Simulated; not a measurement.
# The cost of calculations on MoNH3S2O

MoNH3S2O (SMILES [NH2][Mo]([OH])(=[S])=[S]) has 8 atoms, and is taken here as neutral and with spin multiplicity 1. A run at the CCSD(T)/def2-TZVPP level (244 basis functions) finished in 5.0 min, on 4 threads of an Arm Neoverse V1. Every run below took under ten minutes.

Neighbour distances include: Mo–S 2.10 Å, Mo–O 1.87 Å, Mo–N 1.91 Å, O–H 0.96 Å. Single points, run with an electronic-structure code. Settings: core potential. Hardware for each run: 4 threads of an Arm Neoverse V1.

| Method | Basis | Energy (hartree) | Correlation energy (hartree) | HOMO–LUMO gap (eV) | Dipole (D) | Wall time | Notes |
| --- | --- | --- | --- | --- | --- | --- | --- |
| LDA | def2-TZVPP (244 functions) | −992.82120 | – | 2.42 | – | 2.1 s |  |
| BLYP-D4 | def2-TZVPP (244 functions) | −996.62625 | – | 2.40 | – | 2.8 s |  |
| B97M-V | def2-TZVPP (244 functions) | −996.40616 | – | 2.79 | – | 13 s |  |
| r²SCAN-D4 | def2-TZVPP (244 functions) | −996.56807 | – | 2.69 | 3.41 | 8.0 s | also forces |
| HSE06-D4 | def2-TZVPP (244 functions) | −996.17862 | – | 3.41 | – | 4.5 s |  |
| PBE0-D4 | def2-TZVPP (244 functions) | −996.19936 | – | 4.17 | – | 4.4 s |  |
| ωB97X-V | def2-TZVPP (244 functions) | −996.39339 | – | 8.26 | – | 12 s |  |
| PBE-QIDH | def2-TZVPP (244 functions) | −995.94639 | – | – | – | 8.5 s | 12 frozen orbitals |
| MP2 | def2-QZVPP (425 functions) | −995.39754 | −1.55174 | – | – | 26 s | 12 frozen orbitals |
| RPA@PBE | def2-TZVPP (244 functions) | −995.79847 | −2.06701 | – | – | 6.5 s | 12 frozen orbitals |
| CCSD(T) | def2-TZVPP (244 functions) | −995.27853 | −1.46613 | – | – | 5.0 min | 12 frozen orbitals |

At the same numerical settings on the same kind of machine, PBE-QIDH/def2-TZVPP took about 4.0 times as long as LDA/def2-TZVPP, RPA@PBE/def2-TZVPP about 3.0 times and CCSD(T)/def2-TZVPP about 140 times. No ratio to LDA/def2-TZVPP is drawn for r²SCAN-D4/def2-TZVPP or MP2/def2-QZVPP, since the runs differ in settings.

The CCSD(T)/def2-TZVPP run was launched with `dft run in.yaml --threads 4 --pin off --events-out ev --progress --plain --max-ram 10444MiB`.

Times are wall-clock times, each measured once on a host shared with other jobs, which makes it rough. The times of the program are those of a development build of December 2026. Unless noted, its times include a search for a lower state from other starts. The results hold for the settings shown, and need not be converged.
